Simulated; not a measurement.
# What PBE and CCSD(T) cost for Ta2O6

Ta2O6 has 8 atoms, and is taken here as neutral and with spin multiplicity 1. A run at the CCSD(T)/def2-SVP level (148 basis functions) needed 85 s, on 4 threads of an Arm Neoverse V2, building on an earlier run. Every run below took under five minutes.

Neighbour distances: Ta–Ta 2.98 Å, Ta–O 1.72 to 2.26 Å, O–O 1.48 to 1.50 Å. Single points, computed with an electronic-structure code. Settings: no search from other starts; core potential; started from an earlier run. Each one ran with 4 threads of an Arm Neoverse V2.

| Method | Basis | Energy (hartree) | Correlation energy (hartree) | HOMO–LUMO gap (eV) | Dipole (D) | Wall time | Notes |
| --- | --- | --- | --- | --- | --- | --- | --- |
| PBE-D4 | def2-TZVP (266 functions) | −565.31335 | – | 1.54 | 5.90 | 3.9 s | also forces |
| B97M-V | def2-TZVP (266 functions) | −565.52080 | – | 1.75 | – | 13 s |  |
| r²SCAN-D4 | def2-TZVP (266 functions) | −565.51390 | – | 1.92 | – | 6.0 s |  |
| PBE0-D4 | def2-TZVP (266 functions) | −565.14262 | – | 3.32 | – | 6.5 s |  |
| ωB97M-V | def2-TZVP (266 functions) | −565.35199 | – | 7.08 | – | 16 s |  |
| B2PLYP | def2-TZVP (266 functions) | −565.13790 | – | – | – | 9.0 s | 6 frozen orbitals |
| MP2 | def2-TZVP (266 functions) | −564.29569 | −2.17801 | – | – | 6.0 s | 6 frozen orbitals |
| CCSD(T) | def2-SVP (148 functions) | −563.27486 | −1.77708 | – | – | 85 s | 6 frozen orbitals |

No ratio to PBE-D4/def2-TZVP is drawn for the higher levels, since the runs differ in settings.

The CCSD(T)/def2-SVP run was launched with `dft run in.yaml --threads 4 --pin off --events-out ev --progress --plain --max-ram 4787MiB`.

Each time is the wall time of a single run on a shared host, where other jobs can slow it. The program was a development build of December 2026, and later builds may differ in speed. Results belong to these settings; their convergence is not shown here.
